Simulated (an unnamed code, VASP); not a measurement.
# Timings for YAl26As27: PBE and r²SCAN

The system is a supercell of composition YAl26As27. A run at the r²SCAN level (54 atoms, 2×2×2 k mesh) finished in 78 min in VASP, with 1 MPI rank on an Intel Xeon.

Starting cell: 54 atoms, edges of 12.008 Å, angles of 60°, 22.67 Å³ per atom. Relaxation of the atoms, computed with the unnamed code. Further output: populations, fields on a grid and field gradients. Settings: plane waves to 420 eV with PAW; a 2×2×2 k mesh; no spin polarisation; PBE. Result: gap 1.43 eV.

Cell: 54 atoms, edges of 12.008 Å, angles of 60°, 22.67 Å³ per atom. Its atoms' positions may differ from those above. Single point with forces, stress and field gradients, run with VASP 6.6.1. Settings: plane waves to 440 eV with PAW (Al, As, Y_sv); a 2×2×2 k mesh; no spin polarisation. r²SCAN took 78 min with 1 MPI rank on an Intel Xeon. Result: gap 1.77 eV, pressure 1.9 GPa, largest force 0.036 eV/Å.

The time of r²SCAN includes a first step with PBE, which took 25 min.

Each step of the r²SCAN run was launched with `mpirun -np 1 vasp_std > vasp.out`.

Each time is the wall time of a single run on a shared host, where other jobs can slow it. The unnamed code was a development build of December 2026. Gaps lie between the cell's highest filled and lowest empty level on the k mesh. The results hold for the settings shown, and need not be converged.
